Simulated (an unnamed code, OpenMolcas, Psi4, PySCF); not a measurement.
# The cost of calculations on BH3O

BH3O (SMILES [BH2-]O) has 5 atoms, and is taken here with a charge of −1 and with spin multiplicity 2.

Neighbour distances: B–O 1.53 Å, O–H 0.96 Å, B–H 1.27 Å. Single points, run with the unnamed code. Settings: STO-3G (13 functions); unrestricted. Each one ran with 1 thread of an Arm Neoverse V1.

| Method | Energy (hartree) | Correlation energy (hartree) | Wall time | Notes |
| --- | --- | --- | --- | --- |
| PBE | −100.16020 | – | 1.2 s |  |
| SVWN5 | −99.40852 | – | 0.70 s |  |
| r²SCAN | −100.25333 | – | 2.7 s |  |
| HF | −99.73465 | – | 0.08 s |  |
| B3LYP | −100.30138 | – | 1.2 s |  |
| PBE0 | −100.18769 | – | 1.2 s |  |
| ωB97M-V | −100.27087 | – | 15 s |  |
| B2PLYP | −100.13248 | – | 1.3 s | 2 frozen orbitals |
| MP2 | −99.79763 | −0.06298 | 0.08 s | 2 frozen orbitals |
| RPA@PBE | −99.87374 | −0.14872 | 1.7 s | 2 frozen orbitals |
| CCSD(T) | −99.82285 | −0.08820 | 0.16 s | 2 frozen orbitals |
| CCSDT | −99.82311 | −0.08845 | 0.48 s | 2 frozen orbitals |
| CCSDT(Q) | −99.82309 | −0.08844 | 0.70 s | 2 frozen orbitals |
| CCSDTQ | −99.82309 | −0.08844 | 28 s | 2 frozen orbitals |
| full CI | −99.82308 | – | 0.99 s | 2 frozen orbitals |

No ratio to PBE is drawn for the higher levels, because of different settings or searches for a lower state. CCSDTQ lies 0.24 millihartree below CCSD(T).

The geometry is the same as above. Single points, computed with PySCF 2.14.0. Settings: STO-3G (13 functions); unrestricted. Each run used 1 thread of an Intel Xeon 6975P-C (Granite Rapids).

| Method | Energy (hartree) | Correlation energy (hartree) | Notes |
| --- | --- | --- | --- |
| PBE | −100.16020 | – |  |
| r²SCAN | −100.25334 | – |  |
| PBE0 | −100.18769 | – |  |
| B2PLYP | −100.13248 | – | 2 frozen orbitals |
| MP2 | −99.79763 | −0.06298 | 2 frozen orbitals |
| CISD | −99.81917 | −0.08451 | 2 frozen orbitals |
| CCSD(T) | −99.82285 | −0.08820 | 2 frozen orbitals |
| CCSDT | −99.82311 | −0.08845 | 2 frozen orbitals |

No ratio to PBE is drawn for the higher levels, because of a very short run. The highest filled level lies above zero in at least one run, where the extra charge is then held only by the finite basis. CCSDT lies 0.26 millihartree below CCSD(T).

The geometry is the same as above. Single points, computed with Psi4 1.11. Settings: unrestricted.

| Method | Basis | Energy (hartree) | Correlation energy (hartree) | Hardware | Notes |
| --- | --- | --- | --- | --- | --- |
| TPSS | def2-SVPD (67 functions) | −101.80224 | – | 1 thread, Intel Xeon 6975P-C (Granite Rapids) | also forces |
| B3LYP | 6-31G* (36 functions) | −101.82045 | – | 1 thread, Intel Xeon Platinum 8488C (Sapphire Rapids) | Cartesian functions; also forces |
| CCSD(T) | def2-TZVPP (104 functions) | −101.68817 | −0.39883 | 1 thread, AMD EPYC 7R43 (Zen 3) | 2 frozen orbitals |

No ratio to TPSS/def2-SVPD is drawn for B3LYP/6-31G* or CCSD(T)/def2-TZVPP, since the runs differ in hardware and settings. The highest filled level lies above zero in at least one run, where the extra charge is then held only by the finite basis.

The geometry is the same as above. Single points, computed with OpenMolcas 26.06. Settings: STO-3G (13 functions). Hardware for each run: 1 thread of an Arm Neoverse V2.

| Method | Energy (hartree) | Notes |
| --- | --- | --- |
| PBE | −100.16020 | unrestricted |
| r²SCAN | −100.25334 | unrestricted |
| HF | −99.73465 | unrestricted |
| PBE0 | −100.18769 | unrestricted |
| CCSD(T) | −99.82521 | 2 frozen orbitals; restricted open-shell |

The highest filled level lies above zero in at least one run, where the extra charge is then held only by the finite basis.

The CCSD(T)/def2-TZVPP run was launched with `psi4 --qcschema job.json -n 1 --memory 1600MB`.

Times are wall-clock times, each measured once on a host shared with other jobs, which makes it rough. The times of the unnamed code are those of a development build of December 2026. Unless noted, its times include a search for a lower state from other starts. The results hold for the settings shown, and need not be converged.
